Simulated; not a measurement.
# What PBE and B3LYP cost for AlSi2H8O2Cl

AlSi2H8O2Cl has 14 atoms, and is taken here as neutral and with spin multiplicity 1. A geometry optimisation at the B3LYP-D4/6-31G* level (122 basis functions) took 2.7 min, on 4 threads of an Arm Neoverse V1. Every run below took under five minutes.

Neighbour distances at the start include: Al–Cl 2.11 Å, Si–O 1.65 to 1.68 Å, Al–O 1.69 Å, Si–H 1.48 to 1.49 Å. No bond of normal length joins AlSiH4OCl and SiH4O, which come within 1.87 Å. Geometry optimisation, run with an electronic-structure code. Settings: 6-31G* (122 functions). B3LYP-D4 took 2.7 min on 4 threads of an Arm Neoverse V1. Result: energy −1437.11294 hartree, dipole 5.02 D.

Neighbour distances at the start include: Al–Cl 2.12 Å, Si–O 1.67 to 1.69 Å, Al–O 1.71 Å, Si–H 1.50 Å. No bond of normal length joins AlSiH4OCl and SiH4O, which come within 1.87 Å. Geometry optimisation, run with an electronic-structure code. Settings: 6-31G* (122 functions). PBE took 68 s on 4 threads of an Arm Neoverse N1. Result: energy −1436.18920 hartree, dipole 5.50 D.

The B3LYP-D4 run was launched with `dft run input.yaml --threads 4 --pin off --max-ram 5120MiB --backend cpu --events-out ev --progress --plain --runs-dir out`.

Times are wall-clock times, each measured once on a host shared with other jobs, which makes it rough. The times of the program are those of a development build of December 2026. Unless noted, its times include a search for a lower state from other starts. The results hold for the settings shown, and need not be converged.
